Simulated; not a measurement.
# CH3AlS: results and run times by method

CH3AlS (SMILES [CH2]1[AlH][S]1) has 6 atoms, and is taken here as neutral and with spin multiplicity 3, which need not be its ground state. A run at the r²SCANh/cc-pVTZ level (140 basis functions) needed 2.8 s, on 2 threads of an Arm Neoverse V1. Every run below took under a minute.

Neighbour distances include: Al–S 2.11 Å, C–S 1.91 Å, Al–C 1.91 Å, Al–H 1.57 Å. Single points, run with an electronic-structure code. Each run used 2 threads of an Arm Neoverse V1.
- LC-ωPBE (aug-cc-pVDZ, 104 functions; unrestricted; scalar-relativistic; also forces): 22 s; energy −681.51265 hartree, dipole 2.69 D
- r²SCANh (cc-pVTZ, 140 functions; restricted open-shell; no search from other starts): 2.8 s; energy −680.33549 hartree

No ratio is drawn from the two times, since the runs differ in settings.

The r²SCANh/cc-pVTZ run was launched with `dft run in.yaml --threads 2 --pin off --events-out ev --progress --plain --max-ram 4352MiB`.

Each time is the wall time of a single run on a shared host, where other jobs can slow it. The program was a development build of December 2026, and later builds may differ in speed. Unless noted, its times include a search for a lower state from other starts. The results hold for the settings shown, and need not be converged.
